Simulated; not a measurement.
# How long does PBE-QIDH take for C28H30?

C28H30 has 58 atoms, and is taken here with a charge of −1 and with spin multiplicity 2. A run at the PBE-QIDH/def2-TZVP level (1048 basis functions) needed 41 s, on one NVIDIA H100 GPU and 2 threads of an AMD EPYC 7R13 (Zen 3), building on an earlier run. Every run below took under a minute.

Neighbour distances: C–C 1.36 to 1.44 Å, C–H 1.10 to 1.11 Å. Single points, computed with an electronic-structure code. Settings: def2-TZVP (1048 functions); unrestricted; no search from other starts; density fitting. Each run used one NVIDIA H100 GPU and 2 threads of an AMD EPYC 7R13 (Zen 3).

| Method | Energy (hartree) | Wall time | Notes |
| --- | --- | --- | --- |
| PBE-D4 | −1083.96136 | 15 s | started from an earlier run |
| PBE0-D4 | −1084.03397 | 30 s |  |
| PBE-QIDH | −1083.71178 | 41 s | 28 frozen orbitals; started from an earlier run |

No ratio to PBE-D4 is drawn for PBE0-D4 or PBE-QIDH, because of different settings or a start from an earlier run. ⟨S²⟩ of the unrestricted determinant reaches 2.51, against 0.75 for a pure spin state.

The PBE-QIDH run was launched with `dft run in.yaml --threads 2 --pin off --events-out ev --progress --plain --max-ram 31744MiB --backend cuda --devices 0, --max-vram 18GiB`.

Times are wall-clock times, each measured once on a shared host, where other jobs can slow it. Other jobs may have used the GPU too. The program was a development build of December 2026, and later builds may differ in speed. The results hold for the settings shown, and need not be converged.
